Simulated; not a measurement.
# Timings for C4H8Se: PBE, CCSD(T) and more

C4H8Se (SMILES C=C[Se]CC) has 13 atoms, and is taken here as neutral and with spin multiplicity 1. A run at the CCSD(T)/def2-TZVPP level (284 basis functions) finished in 4.5 s, on one NVIDIA H100 GPU and 2 threads of an AMD EPYC 7R13 (Zen 3). Every run below took under ten seconds.

Neighbour distances: C–Se 1.88 to 1.95 Å, C–C 1.33 to 1.51 Å, C–H 1.08 to 1.09 Å. Single points, run with an electronic-structure code. Hardware for each run: one NVIDIA H100 GPU and 2 threads of an AMD EPYC 7R13 (Zen 3).

| Method | Basis | Energy (hartree) | Correlation energy (hartree) | HOMO–LUMO gap (eV) | Dipole (D) | Wall time | Notes |
| --- | --- | --- | --- | --- | --- | --- | --- |
| PBE-D4 | def2-TZVPP (284 functions) | −2558.25437 | – | 4.16 | 1.17 | 2.1 s | also forces |
| r²SCAN-D4 | def2-TZVPP (284 functions) | −2558.71755 | – | 4.58 | 1.26 | 2.4 s | also forces |
| PBE0-D4 | def2-TZVPP (284 functions) | −2558.35369 | – | 6.13 | – | 1.7 s |  |
| ωB97M-V | def2-TZVPP (284 functions) | −2558.60087 | – | 10.24 | 1.21 | 3.2 s | also forces |
| ωB97X-V | def2-TZVPP (284 functions) | −2558.55859 | – | 10.48 | – | 2.8 s |  |
| B2PLYP | def2-TZVPP (284 functions) | −2558.29608 | – | – | – | 2.4 s | 13 frozen orbitals |
| MP2 | def2-QZVPP (557 functions) | −2557.35816 | −1.30316 | – | – | 4.6 s | 13 frozen orbitals |
| CCSD(T) | def2-TZVPP (284 functions) | −2557.04333 | −1.04291 | – | – | 4.5 s | 13 frozen orbitals |

No ratio to PBE-D4/def2-TZVPP is drawn for the higher levels, because of different settings or a GPU on a shared host.

The CCSD(T)/def2-TZVPP run was launched with `dft run in.yaml --threads 2 --pin off --events-out ev --progress --plain --max-ram 20480MiB --backend cuda --devices 0, --max-vram 18GiB`.

Times are wall-clock times, each measured once on a shared host, where other jobs can slow it. Other jobs may have used the GPU too. The times of the program are those of a development build of December 2026. Unless noted, its times include a search for a lower state from other starts. Results belong to these settings; their convergence is not shown here.
